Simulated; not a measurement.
C5H4FNSi at 3 levels of theory: results, times and hardware

C5H4FNSi (SMILES N#CC1=C[SiH](F)C=C1) has 12 atoms, and is taken here as neutral and with spin multiplicity 1. A run at the CCSD(T)/def2-SVP level (136 basis functions) finished in 81 s, on 2 threads of an AMD EPYC (Zen 3). Every run below took under five minutes.

Neighbour distances include: Si–F 1.63 Å, Si–C 1.87 to 1.88 Å, C–N 1.16 Å, C–C 1.35 to 1.50 Å. Single points, run with an electronic-structure code. Hardware for each run: 2 threads of an AMD EPYC (Zen 3).

Method   Basis                       Energy (hartree)  Correlation energy (hartree)  Wall time  Notes
MP2      def2-TZVPP (315 functions)  −635.97696        −1.31451                      41 s       12 frozen orbitals
CCSD(T)  def2-SVP (136 functions)    −635.29631        −1.14739                      81 s       12 frozen orbitals

No ratio is drawn from the two times, since the runs differ in settings.

Another geometry was used too. Neighbour distances include: Si–F 1.61 Å, Si–C 1.89 Å, C–N 1.15 Å, C–C 1.34 to 1.47 Å. Single point, computed with an electronic-structure code. Settings: def2-SVP (136 functions); no search from other starts. r²SCAN-D4 took 5.1 s on 2 threads of an AMD EPYC (Zen 3). Result: energy −636.46153 hartree, HOMO–LUMO gap 3.04 eV.

The CCSD(T)/def2-SVP run was launched with:
    dft run input.yaml --threads 2 --pin off --max-ram 5220MiB --events-out events.jsonl --progress --plain --runs-dir runs

Each time is the wall time of a single run on a host shared with other jobs, which makes it rough. The program was a development build of December 2026, and later builds may differ in speed. Unless noted, its times include a search for a lower state from other starts. Results belong to these settings; their convergence is not shown here.
